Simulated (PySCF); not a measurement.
# C6H18N2Si at 2 levels of theory: results, times and hardware

C6H18N2Si (SMILES CN(C)[Si](C)(C)N(C)C) has 27 atoms, and is taken here as neutral and with spin multiplicity 1. An NMR calculation at the PBE0/pcSseg-1 level (250 basis functions) finished in 1.7 min in PySCF, on 1 thread of an Intel Xeon Platinum 8488C (Sapphire Rapids). Every run below took under five minutes.

Neighbour distances: Si–N 1.74 Å, Si–C 1.88 Å, C–N 1.44 Å, C–H 1.10 to 1.11 Å. NMR calculations, run with PySCF 2.14.0 (with in-house routines). Settings: pcSseg-1 (250 functions); density fitting. Hardware for each run: 1 thread of an Intel Xeon Platinum 8488C (Sapphire Rapids).

| Method | Mean C shielding (ppm) | Mean H shielding (ppm) | HOMO–LUMO gap (eV) | Wall time | Notes |
| --- | --- | --- | --- | --- | --- |
| PBE0 | 160.4 | 29.69 | 6.96 | 1.7 min | also field gradients and fields on a grid |
| ωB97X-D | 160.4 | 29.82 | 10.59 | 74 s |  |

No cost ratio is given, since the runs differ in settings.

Each time is the wall time of a single run on a shared host, where other jobs can slow it. The results hold for the settings shown, and need not be converged.
